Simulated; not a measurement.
# How long does r²SCAN take for B2H2O2Cl4?

B2H2O2Cl4 (SMILES Cl.OB(Cl)OB(Cl)Cl) has 10 atoms, and is taken here as neutral and with spin multiplicity 1. A run at the r²SCAN-D4/def2-SVP level (138 basis functions) needed 4.2 s, on 2 threads of an Arm Neoverse V1.

Neighbour distances: B–Cl 1.73 to 1.75 Å, B–O 1.32 to 1.35 Å, Cl–H 1.28 Å, O–H 0.96 Å. No bond of normal length joins B2HO2Cl3 and HCl, which come within 1.95 Å. Single points, computed with an electronic-structure code. Each run used 2 threads of an Arm Neoverse V1.
- r²SCAN-D4 (def2-SVP, 138 functions; no search from other starts): 4.2 s; energy −2041.50742 hartree, HOMO–LUMO gap 6.88 eV
- HF (STO-3G, 58 functions): 0.40 s; energy −2016.20456 hartree

No ratio is drawn from the two times, since the runs differ in settings.

The r²SCAN-D4/def2-SVP run was launched with `dft run input.yaml --threads 2 --pin off --max-ram 6090MiB --events-out events.jsonl --progress --plain --runs-dir runs`.

Times are wall-clock times, each measured once on a shared host, where other jobs can slow it. The program was a development build of December 2026, and later builds may differ in speed. Unless noted, its times include a search for a lower state from other starts. Results belong to these settings; their convergence is not shown here.
